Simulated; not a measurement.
# What BLYP and B97 cost for C7H9F9O4Si

C7H9F9O4Si has 30 atoms, and is taken here with a charge of +1 and with spin multiplicity 2. A run at the B97/x2c-TZVPPall level (788 basis functions) took 23 s, on one NVIDIA H100 GPU and 11 threads of an AMD EPYC 7R13 (Zen 3). Every run below took under a minute.

Neighbour distances include: Si–O 1.61 to 1.63 Å, C–F 1.33 to 1.34 Å, C–O 1.39 to 1.42 Å, C–C 1.51 Å. Single points with forces, computed with an electronic-structure code. Settings: unrestricted. Hardware for each run: one NVIDIA H100 GPU and 11 threads of an AMD EPYC 7R13 (Zen 3).

| Method | Basis | Energy (hartree) | Wall time |
| --- | --- | --- | --- |
| BLYP-D4 | def2-TZVPP (788 functions) | −1761.47646 | 11 s |
| B97 | x2c-TZVPPall (788 functions) | −1762.79650 | 23 s |

No cost ratio is given, since the runs differ in settings.

The B97/x2c-TZVPPall run was launched with `dft run in.yaml --threads 11 --pin off --events-out ev --progress --plain --max-ram 120832MiB --backend cuda --devices 0, --max-vram 75GiB`.

Times are wall-clock times, each measured once on a host shared with other jobs, which makes it rough. The program was a development build of December 2026, and later builds may differ in speed. Unless noted, its times include a search for a lower state from other starts. The results hold for the settings shown, and need not be converged.
